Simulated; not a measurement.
# How long does r²SCAN take for SnGeHBrF2?

SnGeHBrF2 has 6 atoms, and is taken here as neutral and with spin multiplicity 1. A run at the r²SCAN-D4/def2-SVP level (123 basis functions) took 1.4 s, on 2 threads of an Intel Xeon 6975P-C (Granite Rapids). Every run below took under ten seconds.

Neighbour distances: Ge–Br 2.34 Å, Sn–F 2.16 Å, Ge–F 1.99 Å, Sn–H 1.91 Å. No bond of normal length joins GeBrF and SnHF, which come within 2.53 Å. Single points, computed with an electronic-structure code. Each run used 2 threads of an Intel Xeon 6975P-C (Granite Rapids).

| Method | Basis | Energy (hartree) | HOMO–LUMO gap (eV) | Wall time | Notes |
| --- | --- | --- | --- | --- | --- |
| r²SCAN-D4 | def2-SVP (123 functions) | −5065.09873 | 2.72 | 1.4 s | no search from other starts; core potential |
| HF | STO-3G (74 functions) | −10756.31835 | – | 0.71 s |  |

No ratio is drawn from the two times, since the runs differ in settings.

The r²SCAN-D4/def2-SVP run was launched with `dft run input.yaml --threads 2 --pin off --max-ram 4350MiB --events-out events.jsonl --progress --plain --runs-dir runs`.

Each time is the wall time of a single run on a host shared with other jobs, which makes it rough. The times of the program are those of a development build of December 2026. Unless noted, its times include a search for a lower state from other starts. The results hold for the settings shown, and need not be converged.
